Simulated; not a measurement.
# Timings for C2H9BSSi: LDA, CCSD(T) and more

C2H9BSSi has 14 atoms, and is taken here as neutral and with spin multiplicity 1. A run at the CCSD(T)/def2-TZVPP level (303 basis functions) took 7.0 min, on 4 threads of an Intel Xeon Platinum 8488C (Sapphire Rapids). Every run below took under ten minutes.

Neighbour distances include: Si–S 2.20 Å, C–S 1.81 Å, B–S 2.10 Å, Si–C 1.83 Å. Single points, computed with an electronic-structure code. Each run used 4 threads of an Intel Xeon Platinum 8488C (Sapphire Rapids).

| Method | Basis | Energy (hartree) | Correlation energy (hartree) | HOMO–LUMO gap (eV) | Dipole (D) | Wall time | Notes |
| --- | --- | --- | --- | --- | --- | --- | --- |
| LDA | def2-TZVPP (303 functions) | −790.63229 | – | 5.04 | – | 1.7 s |  |
| revPBE-D4 | def2-TZVPP (303 functions) | −794.10713 | – | 5.25 | – | 2.6 s |  |
| B97M-V | def2-TZVPP (303 functions) | −794.07519 | – | 5.76 | – | 9.0 s |  |
| r²SCAN-D4 | def2-TZVPP (303 functions) | −794.11634 | – | 5.77 | 2.92 | 4.7 s | also forces |
| HSE06-D4 | def2-TZVPP (303 functions) | −793.82651 | – | 6.46 | – | 4.4 s |  |
| PBE0-D4 | def2-TZVPP (303 functions) | −793.84876 | – | 7.23 | – | 3.7 s |  |
| ωB97X-V | def2-TZVPP (303 functions) | −794.10381 | – | 11.54 | – | 9.5 s |  |
| B2PLYP | def2-TZVPP (303 functions) | −793.87429 | – | – | – | 8.0 s | 13 frozen orbitals |
| MP2 | def2-QZVPP (581 functions) | −793.04294 | −0.83355 | – | – | 33 s | 13 frozen orbitals |
| RPA@PBE | def2-TZVPP (303 functions) | −793.49221 | −1.36895 | – | – | 6.5 s | 13 frozen orbitals |
| CCSD(T) | def2-TZVPP (303 functions) | −793.06431 | −0.88014 | – | – | 7.0 min | 13 frozen orbitals |

With matching settings and hardware, B2PLYP/def2-TZVPP took about 4.7 times as long as LDA/def2-TZVPP, RPA@PBE/def2-TZVPP about 3.8 times and CCSD(T)/def2-TZVPP about 250 times. No ratio to LDA/def2-TZVPP is drawn for r²SCAN-D4/def2-TZVPP or MP2/def2-QZVPP, since the runs differ in settings.

The CCSD(T)/def2-TZVPP run was launched with `dft run in.yaml --threads 4 --pin off --events-out ev --progress --plain --max-ram 10444MiB`.

Times are wall-clock times, each measured once on a host shared with other jobs, which makes it rough. The program was a development build of December 2026, and later builds may differ in speed. Unless noted, its times include a search for a lower state from other starts. Results belong to these settings; their convergence is not shown here.
